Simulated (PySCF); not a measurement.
# The cost of calculations on C4H6F3N

C4H6F3N (SMILES CCN=CC(F)(F)F) has 14 atoms, and is taken here as neutral and with spin multiplicity 1. A TDDFT calculation at the PBE0/def2-SVPD level (217 basis functions) took 52 s in PySCF, on 1 thread of an Arm Neoverse V1. Every run below took under a minute.

Neighbour distances: C–F 1.34 to 1.35 Å, C–N 1.25 to 1.43 Å, C–C 1.53 Å, C–H 1.08 to 1.10 Å. TDDFT calculations with polarisability, computed with PySCF 2.14.0 (with in-house routines). Settings: density fitting. Each one ran with 1 thread of an Arm Neoverse V1.

| Method | Basis | Lowest singlet excitation (eV) | HOMO–LUMO gap (eV) | Wall time | Notes |
| --- | --- | --- | --- | --- | --- |
| PBE | def2-SVP (142 functions) | 4.37 | 3.95 | 15 s | 3 singlets and 2 triplets; Tamm–Dancoff; continuum solvent, chloroform |
| PBE0 | def2-SVPD (217 functions) | 4.49 | 6.48 | 52 s | 6 singlets and 2 triplets |

No ratio is drawn from the two times, since the runs differ in settings.

Times are wall-clock times, each measured once on a shared host, where other jobs can slow it. Results belong to these settings; their convergence is not shown here.
